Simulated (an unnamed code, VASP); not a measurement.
# What r²SCAN cost for AuSbH4

The system is a crystal of composition AuSbH4. A relaxation of cell and atoms at the r²SCAN+rVV10 level (6 atoms, 6×6×6 k mesh) finished in 7.1 min in VASP, with 1 MPI rank on an AMD EPYC (Zen 5).

Starting cell: 6 atoms, space group F-43m, edges of 4.431 Å, angles of 60°, 10.25 Å³ per atom. Relaxation of cell and atoms, computed with VASP 6.6.1. Settings: plane waves to 550 eV with PAW (Au, H, Sb); a 6×6×6 k mesh; no spin polarisation. r²SCAN+rVV10 took 7.1 min with 1 MPI rank on an AMD EPYC (Zen 5). Result: relaxed volume 10.40 Å³/atom, gap 0.18 eV.

The time of r²SCAN+rVV10 includes a first relaxation with PBE, which took 41 s.

Starting cell: 6 atoms, space group F-43m, edges of 5.056 Å, angles of 60°, 15.24 Å³ per atom. Relaxation of cell and atoms, run with the unnamed code. Settings: plane waves to 420 eV with PAW; a 6×6×6 k mesh; no spin polarisation; PBEsol. Result: relaxed volume 10.25 Å³/atom, gap 0.05 eV.

Each step of the r²SCAN+rVV10 run was launched with `mpirun -np 1 vasp_std > vasp.out`.

Times are wall-clock times, each measured once on a host shared with other jobs, which makes it rough. Gaps are read on the k mesh, which can miss the band edges. Results belong to these settings; their convergence is not shown here.
